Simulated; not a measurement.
# CH3BFO2: results and run times by method

CH3BFO2 has 8 atoms, and is taken here as neutral and with spin multiplicity 2. A run at the MP2/def2-SVP level (85 basis functions) needed 1.3 s, on 1 thread of an Arm Neoverse V2.

Neighbour distances include: C–O 1.36 Å, B–F 1.34 Å, B–O 1.35 to 1.36 Å, O–H 0.97 Å. Single points, run with an electronic-structure code. Settings: def2-SVP (85 functions); unrestricted. Hardware for each run: 1 thread of an Arm Neoverse V2.
- PBE: 3.6 s; energy −314.56556 hartree
- HF: 0.99 s; energy −313.34407 hartree
- B3LYP: 4.2 s; energy −314.91667 hartree
- ωB97M-V: 17 s; energy −314.81204 hartree
- MP2 (5 frozen orbitals): 1.3 s; energy −314.08493 hartree, correlation energy −0.74087 hartree

No ratio to PBE is drawn for B3LYP, ωB97M-V or MP2, because of different settings or searches for a lower state.

The MP2 run was launched with `dft run input.yaml --threads 1 --pin off --max-ram 3480MiB --events-out events.jsonl --progress --plain --runs-dir runs`.

Each time is the wall time of a single run on a host shared with other jobs, which makes it rough. The times of the program are those of a development build of December 2026. Unless noted, its times include a search for a lower state from other starts. The results hold for the settings shown, and need not be converged.
